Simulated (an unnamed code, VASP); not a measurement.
# How long does r²SCAN take for K2CoF4?

The system is a crystal of composition K2CoF4. A run at the r²SCAN+U level (7 atoms, 5×5×5 k mesh) needed 51 min in VASP, with 1 MPI rank on an AMD EPYC (Zen 5).

Cell: 7 atoms, space group I4/mmm, edges of 4.125, 4.125 and 7.224 Å, angles of 106.6°, 106.6° and 90°, 16.07 Å³ per atom. Single point with forces, stress, Bader charges, populations and fields on a grid, computed with the unnamed code. Settings: plane waves to 500 eV with PAW; a 6×6×6 k mesh; spin-polarised; PBEsol. Result: no gap, pressure −2.7 GPa, largest force 0.168 eV/Å, net moment 3.00 μB.

Another cell: 7 atoms, space group I4/mmm, edges of 4.123, 4.123 and 6.968 Å, angles of 72.8°, 72.8° and 90°, 15.37 Å³ per atom. Single point with forces, stress and populations, computed with VASP 6.6.1. Settings: plane waves to 660 eV with PAW (Co, F, K_sv); a 5×5×5 k mesh; spin-polarised; symmetry off. r²SCAN+U (U = 1.97 eV on Co) took 51 min with 1 MPI rank on an AMD EPYC (Zen 5). Result: no gap, pressure 0.5 GPa, largest force 0.599 eV/Å, net moment 3.00 μB.

The forces show that the atoms are well away from equilibrium. The time of r²SCAN+U includes a first step with PBE, which took 12 min.

Each step of the r²SCAN+U run was launched with `mpirun -np 1 vasp_std > vasp.out`.

Each time is the wall time of a single run on a host shared with other jobs, which makes it rough. The unnamed code was a development build of December 2026. The results hold for the settings shown, and need not be converged.
